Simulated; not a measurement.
# Timings for Sn24H30: PBE, PBE0 and more

Sn24H30 has 54 atoms, and is taken here with a charge of −1 and with spin multiplicity 2. A run at the PBE0-D4/def2-TZVP level (1380 basis functions) needed 48 s, on one NVIDIA H100 GPU and 11 threads of an AMD EPYC 7R13 (Zen 3).

Neighbour distances: Sn–Sn 2.82 to 2.84 Å, Sn–H 1.74 to 1.75 Å. Single points, computed with an electronic-structure code. Settings: def2-TZVP (1380 functions); unrestricted; no search from other starts; density fitting; core potential. Hardware for each run: one NVIDIA H100 GPU and 11 threads of an AMD EPYC 7R13 (Zen 3).
- PBE-D4 (started from an earlier run): 23 s; energy −5162.00598 hartree
- PBE0-D4: 48 s; energy −5162.25900 hartree
- r²SCANh-D4 (started from an earlier run): 59 s; energy −5163.70693 hartree

No ratio to PBE-D4 is drawn for PBE0-D4 or r²SCANh-D4, because of different settings or a start from an earlier run.

The PBE0-D4 run was launched with `dft run in.yaml --threads 11 --pin off --events-out ev --progress --plain --max-ram 174080MiB --backend cuda --devices 0, --max-vram 75GiB`.

Each time is the wall time of a single run on a shared host, where other jobs can slow it. The program was a development build of December 2026, and later builds may differ in speed. Results belong to these settings; their convergence is not shown here.
